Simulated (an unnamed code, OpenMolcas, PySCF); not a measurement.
# BH2F at 14 levels of theory: results, times and hardware

BH2F has 4 atoms, and is taken here with a charge of +1 and with spin multiplicity 2. A run at the CCSDT(Q)/cc-pVTZ level (88 basis functions) took 21 s in the unnamed code, on one NVIDIA H100 GPU and 2 threads of an AMD EPYC 7R13 (Zen 3).

Neighbour distances: B–F 1.32 Å, B–H 1.20 Å. Single points, run with the unnamed code. Settings: unrestricted.

| Method | Basis | Energy (hartree) | Correlation energy (hartree) | Wall time | Hardware | Notes |
| --- | --- | --- | --- | --- | --- | --- |
| PBE | cc-pVTZ (88 functions) | −125.38224 | – | 4.4 s | 1 × NVIDIA H100 + 2 threads, AMD EPYC 7R13 (Zen 3) |  |
| r²SCAN | cc-pVTZ (88 functions) | −125.46069 | – | 4.9 s | 1 × NVIDIA H100 + 2 threads, AMD EPYC 7R13 (Zen 3) |  |
| HF | cc-pVTZ (88 functions) | −124.92117 | – | 0.58 s | 1 thread, AMD EPYC 7R13 (Zen 3) |  |
| B3LYP | cc-pVTZ (88 functions) | −125.52465 | – | 4.1 s | 1 × NVIDIA H100 + 2 threads, AMD EPYC 7R13 (Zen 3) |  |
| PBE0 | cc-pVTZ (88 functions) | −125.37922 | – | 2.8 s | 1 × NVIDIA H100 + 2 threads, AMD EPYC 7R13 (Zen 3) |  |
| ωB97M-V | cc-pVTZ (88 functions) | −125.46772 | – | 3.1 s | 1 × NVIDIA H100 + 2 threads, AMD EPYC 7R13 (Zen 3) |  |
| B2PLYP | cc-pVTZ (88 functions) | −125.43478 | – | 2.5 s | 1 × NVIDIA H100 + 2 threads, AMD EPYC 7R13 (Zen 3) | 2 frozen orbitals |
| RPA@PBE | cc-pVTZ (88 functions) | −125.46768 | −0.57446 | 7.0 s | 1 × NVIDIA H100 + 2 threads, AMD EPYC 7R13 (Zen 3) | 2 frozen orbitals |
| CCSD(T) | cc-pVTZ (88 functions) | −125.28835 | −0.36717 | 8.0 s | 1 × NVIDIA H100 + 2 threads, AMD EPYC 7R13 (Zen 3) | 2 frozen orbitals |
| CCSD(T) | def2-QZVPP (174 functions) | −125.32540 | −0.39182 | 23 s | 4 threads, Arm Neoverse N1 | 2 frozen orbitals |
| CCSDT(Q) | cc-pVTZ (88 functions) | −125.28954 | −0.36836 | 21 s | 1 × NVIDIA H100 + 2 threads, AMD EPYC 7R13 (Zen 3) | 2 frozen orbitals |

No ratio to PBE/cc-pVTZ is drawn for the higher levels, because of different hardware or settings or searches for a lower state. CCSDT(Q)/cc-pVTZ lies 1.19 millihartree below CCSD(T)/cc-pVTZ.

Neighbour distances: B–F 1.32 Å, B–H 1.20 Å. Single points, computed with the unnamed code. Settings: unrestricted. Hardware for each run: 1 thread of an Arm Neoverse V1.

| Method | Basis | Energy (hartree) | Correlation energy (hartree) | Wall time | Notes |
| --- | --- | --- | --- | --- | --- |
| PBE | cc-pVTZ (88 functions) | −125.38226 | – | 3.6 s |  |
| MP2 | cc-pVTZ (88 functions) | −125.26430 | −0.34309 | 2.5 s | 2 frozen orbitals |
| full CI | STO-3G (12 functions) | −123.32713 | – | 0.44 s | 2 frozen orbitals |

No ratio to PBE/cc-pVTZ is drawn for MP2/cc-pVTZ or full CI/STO-3G, because of different settings or searches for a lower state.

Another geometry was used too. Neighbour distances: B–F 1.31 Å, B–H 1.17 Å. Single points, run with PySCF 2.14.0. Settings: STO-6G (12 functions); unrestricted. Each run used 1 thread of an Intel Xeon Platinum 8488C (Sapphire Rapids).

| Method | Energy (hartree) | Correlation energy (hartree) | Notes |
| --- | --- | --- | --- |
| PBE | −124.82445 | – |  |
| r²SCAN | −124.92228 | – |  |
| B3LYP | −124.95944 | – |  |
| B2PLYP | −124.80214 | – | 2 frozen orbitals |
| MP2 | −124.46177 | −0.05135 | 2 frozen orbitals |
| CISD | −124.49056 | −0.08014 | 2 frozen orbitals |
| CCSD(T) | −124.49648 | −0.08607 | 2 frozen orbitals |
| CCSDT | −124.49856 | −0.08814 | 2 frozen orbitals |

No ratio to PBE is drawn for the higher levels, because of a very short run. CCSDT lies 2.08 millihartree below CCSD(T). The T1 diagnostic reaches 0.060, so coupled cluster is less dependable here than usual.

Neighbour distances: B–F 1.32 Å, B–H 1.20 Å. Single points, run with OpenMolcas 26.06. Settings: cc-pVTZ (88 functions). Hardware for each run: 1 thread of an AMD EPYC 7R43 (Zen 3).

| Method | Energy (hartree) | Notes |
| --- | --- | --- |
| PBE | −125.38226 | unrestricted |
| r²SCAN | −125.46072 | unrestricted |
| HF | −124.92120 | unrestricted |
| PBE0 | −125.37924 | unrestricted |
| CCSD(T) | −125.28847 | 2 frozen orbitals; restricted open-shell |

The CCSDT(Q)/cc-pVTZ run was launched with `dft run in.yaml --threads 2 --pin off --events-out ev --progress --plain --max-ram 24576MiB --backend cuda --devices 0, --max-vram 18GiB`.

Each time is the wall time of a single run on a shared host, where other jobs can slow it. Other jobs may have used the GPU too. The times of the unnamed code are those of a development build of December 2026. Unless noted, its times include a search for a lower state from other starts. Results belong to these settings; their convergence is not shown here.
